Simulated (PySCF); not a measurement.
# The cost of calculations on C6H6F2O

C6H6F2O (SMILES CC1=C(F)OC(F)=CC1) has 15 atoms, and is taken here as neutral and with spin multiplicity 1. An NMR calculation at the PBE0/pcSseg-1 level (183 basis functions) needed 25 s in PySCF, on 1 thread of an Arm Neoverse V1.

Neighbour distances: C–F 1.33 to 1.34 Å, C–O 1.35 to 1.37 Å, C–C 1.32 to 1.51 Å, C–H 1.08 to 1.10 Å. NMR calculations with field gradients, computed with PySCF 2.14.0 (with in-house routines). Settings: density fitting.

| Method | Basis | Mean C shielding (ppm) | Mean H shielding (ppm) | HOMO–LUMO gap (eV) | Wall time | Hardware | Notes |
| --- | --- | --- | --- | --- | --- | --- | --- |
| LDA | pcSseg-1 (183 functions) | 91.2 | 28.67 | 4.40 | 29 s | 1 thread, Intel Xeon Platinum 8259CL (Cascade Lake) | also a triplet excitation |
| PBE0 | pcSseg-1 (183 functions) | 97.2 | 29.14 | 6.73 | 25 s | 1 thread, Arm Neoverse V1 |  |
| ωB97X-D | 6-31++G** (198 functions) | 113.9 | 29.40 | 9.38 | 45 s | 1 thread, Intel Xeon Platinum 8259CL (Cascade Lake) |  |

No ratio to LDA/pcSseg-1 is drawn for PBE0/pcSseg-1 or ωB97X-D/6-31++G**, since the runs differ in hardware or settings.

Each time is the wall time of a single run on a shared host, where other jobs can slow it. The results hold for the settings shown, and need not be converged.
